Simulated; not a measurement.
# What PBE and CCSDT(Q) cost for PtB

PtB has 2 atoms, and is taken here as neutral and with spin multiplicity 4, which need not be its ground state. A run at the CCSDT(Q)/def2-TZVPP level (87 basis functions) took 1.7 min, on one NVIDIA H100 GPU and 2 threads of an AMD EPYC 7R13 (Zen 3).

Neighbour distances: Pt–B 1.88 Å. Single points, run with an electronic-structure code. Settings: def2-TZVPP (87 functions); unrestricted; core potential.

| Method | Energy (hartree) | Correlation energy (hartree) | Wall time | Hardware | Notes |
| --- | --- | --- | --- | --- | --- |
| PBE | −144.02588 | – | 12 s | 1 thread, AMD EPYC 7R13 (Zen 3) |  |
| r²SCAN | −144.06215 | – | 26 s | 1 thread, AMD EPYC 7R13 (Zen 3) |  |
| HF | −142.97567 | – | 8.5 s | 1 thread, AMD EPYC 7R13 (Zen 3) |  |
| B3LYP | −144.06351 | – | 9.0 s | 1 thread, AMD EPYC 7R13 (Zen 3) |  |
| PBE0 | −143.97369 | – | 10 s | 1 thread, AMD EPYC 7R13 (Zen 3) |  |
| ωB97M-V | −143.90403 | – | 33 s | 1 thread, AMD EPYC 7R13 (Zen 3) |  |
| B2PLYP | −143.78063 | – | 13 s | 1 thread, AMD EPYC 7R13 (Zen 3) | 5 frozen orbitals |
| RPA@PBE | −143.54063 | −0.60159 | 15 s | 1 thread, AMD EPYC 7R13 (Zen 3) | 5 frozen orbitals |
| CCSD(T) | −143.38337 | −0.40770 | 32 s | 1 × NVIDIA H100 + 2 threads, AMD EPYC 7R13 (Zen 3) | 5 frozen orbitals |
| CCSDT(Q) | −143.38510 | −0.40942 | 1.7 min | 1 × NVIDIA H100 + 2 threads, AMD EPYC 7R13 (Zen 3) | 5 frozen orbitals |

No ratio to PBE is drawn for the higher levels, because of different hardware or searches for a lower state. CCSDT(Q) lies 1.73 millihartree below CCSD(T).

The CCSDT(Q) run was launched with `dft run in.yaml --threads 2 --pin off --events-out ev --progress --plain --max-ram 24576MiB --backend cuda --devices 0, --max-vram 18GiB`.

Each time is the wall time of a single run on a host shared with other jobs, which makes it rough. Other jobs may have used the GPU too. The program was a development build of December 2026, and later builds may differ in speed. Unless noted, its times include a search for a lower state from other starts. The results hold for the settings shown, and need not be converged.
